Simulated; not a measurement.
# C5H3N2: results and run times by method

C5H3N2 (SMILES N#Cc1cc[n-]c1) has 10 atoms, and is taken here with a charge of −1 and with spin multiplicity 3, which need not be its ground state. A run at the PBE0/def2-SVPD level (164 basis functions) finished in 6.9 s, on 4 threads of an Arm Neoverse V1. Every run below took under ten seconds.

Neighbour distances: C–N 1.18 to 1.38 Å, C–C 1.40 to 1.44 Å, C–H 1.10 Å. Single point, run with an electronic-structure code. Settings: def2-SVPD (164 functions); unrestricted. PBE0 took 6.9 s on 4 threads of an Arm Neoverse V1. Result: energy −301.16538 hartree.

Another geometry was used too. Neighbour distances: C–N 1.16 to 1.36 Å, C–C 1.37 to 1.42 Å, C–H 1.08 Å. Single point, run with an electronic-structure code. Settings: def2-SVPD (164 functions); unrestricted; no search from other starts. r²SCAN-D4 took 4.8 s on 4 threads of an Arm Neoverse V1. Result: energy −301.34077 hartree.

The PBE0 run was launched with `dft run input.yaml --threads 4 --pin off --max-ram 7830MiB --events-out events.jsonl --progress --plain --runs-dir runs`.

Times are wall-clock times, each measured once on a host shared with other jobs, which makes it rough. The times of the program are those of a development build of December 2026. Unless noted, its times include a search for a lower state from other starts. The results hold for the settings shown, and need not be converged.
